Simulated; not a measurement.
Timings for C5H12S: PBE, CCSD(T) and more

C5H12S has 18 atoms, and is taken here with a charge of +1 and with spin multiplicity 2. A run at the CCSD(T)/def2-TZVPP level (365 basis functions) finished in 79 s, on one NVIDIA H100 GPU and 2 threads of an AMD EPYC 7R13 (Zen 3). Every run below took under five minutes.

Neighbour distances: C–S 1.80 to 1.83 Å, C–C 1.52 Å, C–H 1.09 Å. Single points, computed with an electronic-structure code. Settings: unrestricted. Hardware for each run: one NVIDIA H100 GPU and 2 threads of an AMD EPYC 7R13 (Zen 3).

Method     Basis                       Energy (hartree)  Correlation energy (hartree)  Wall time  Notes
PBE-D4     def2-TZVPP (365 functions)  −595.29608        –                             5.5 s
r²SCAN-D4  def2-TZVPP (365 functions)  −595.59148        –                             4.5 s
B3LYP-D4   def2-TZVPP (365 functions)  −595.78661        –                             4.3 s
PBE0-D4    def2-TZVPP (365 functions)  −595.36478        –                             4.6 s
ωB97M-V    def2-TZVPP (365 functions)  −595.59114        –                             6.5 s
B2PLYP     def2-TZVPP (365 functions)  −595.41320        –                             5.5 s      10 frozen orbitals
MP2        def2-QZVPP (715 functions)  −594.79165        −1.09491                      8.5 s      10 frozen orbitals
CCSD(T)    def2-TZVPP (365 functions)  −594.82385        −1.14781                      79 s       10 frozen orbitals

No ratio to PBE-D4/def2-TZVPP is drawn for the higher levels, because of different settings or searches for a lower state.

The CCSD(T)/def2-TZVPP run was launched with:
    dft run in.yaml --threads 2 --pin off --events-out ev --progress --plain --max-ram 32768MiB --backend cuda --devices 0, --max-vram 18GiB

Each time is the wall time of a single run on a host shared with other jobs, which makes it rough. Other jobs may have used the GPU too. The program was a development build of December 2026, and later builds may differ in speed. Unless noted, its times include a search for a lower state from other starts. Results belong to these settings; their convergence is not shown here.
